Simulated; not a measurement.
NaCd35S36 at 3 levels of theory: results, times and hardware

The system is a supercell of composition NaCd35S36. A run at the HSE06 level (72 atoms, 1×1×1 shifted k mesh) took 88 s, on one NVIDIA H100 GPU and 4 threads of an AMD EPYC 7R13 (Zen 3), building on an earlier run.

Cell: 72 atoms, edges of 12.492, 12.492 and 13.535 Å, angles of 90°, 90° and 120°, 25.40 Å³ per atom. Single points with forces, computed with an electronic-structure code. Settings: a 1×1×1 shifted k mesh; spin-polarised; total moment held. Each one ran with one NVIDIA H100 GPU and 4 threads of an AMD EPYC 7R13 (Zen 3).

Method  Basis                         Gap (eV)  Largest force (eV/Å)  Net moment (μB)  Wall time  Notes
PBE     PAW (an earlier set), 420 eV  0.05      0.046                 1.00             4.2 s      started from an earlier run
r²SCAN  PAW (an earlier set), 500 eV  0.06      0.066                 1.00             6.7 s
HSE06   PAW (an earlier set), 420 eV  –         0.130                 –                88 s       started from an earlier run; also populations, field gradients and analysis of states

No ratio to PBE is drawn for r²SCAN or HSE06, since the runs differ in settings. At one k point in this cell, the results of HSE06 may be off.

Times are wall-clock times, each measured once on a host shared with other jobs, which makes it rough. Other jobs may have used the GPU too. The program was a development build of December 2026, and later builds may differ in speed. With spin, its times can include a search for a lower state. Gaps lie between the cell's highest filled and lowest empty level on the k mesh. Results belong to these settings; their convergence is not shown here.
